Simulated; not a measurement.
How long does PBE0 take for CH4F2SnTe?

CH4F2SnTe (SMILES C[TeH]=[Sn]([F])[F]) has 9 atoms, and is taken here as neutral and with spin multiplicity 3, which need not be its ground state. A run at the PBE0/def2-SVPD level (165 basis functions) finished in 23 s, on 2 threads of an Arm Neoverse V1.

Neighbour distances include: Sn–Te 3.14 Å, Sn–F 1.98 to 2.00 Å, C–Te 2.16 Å, Te–H 1.67 Å. Single point, computed with an electronic-structure code. Settings: def2-SVPD (165 functions); unrestricted; core potential. PBE0 took 23 s on 2 threads of an Arm Neoverse V1. Result: energy −722.08004 hartree.

Another geometry was used too. Neighbour distances include: Sn–Te 3.07 Å, Sn–F 2.09 Å, C–Te 2.15 Å, Te–H 1.64 Å. Single point, run with an electronic-structure code. Settings: def2-SVP (114 functions); unrestricted; no search from other starts; core potential. r²SCAN-D4 took 7.2 s on 2 threads of an Arm Neoverse V1. Result: energy −722.33950 hartree.

The PBE0/def2-SVPD run was launched with:
    dft run input.yaml --threads 2 --pin off --max-ram 4350MiB --events-out events.jsonl --progress --plain --runs-dir runs

Times are wall-clock times, each measured once on a shared host, where other jobs can slow it. The times of the program are those of a development build of December 2026. Unless noted, its times include a search for a lower state from other starts. Results belong to these settings; their convergence is not shown here.
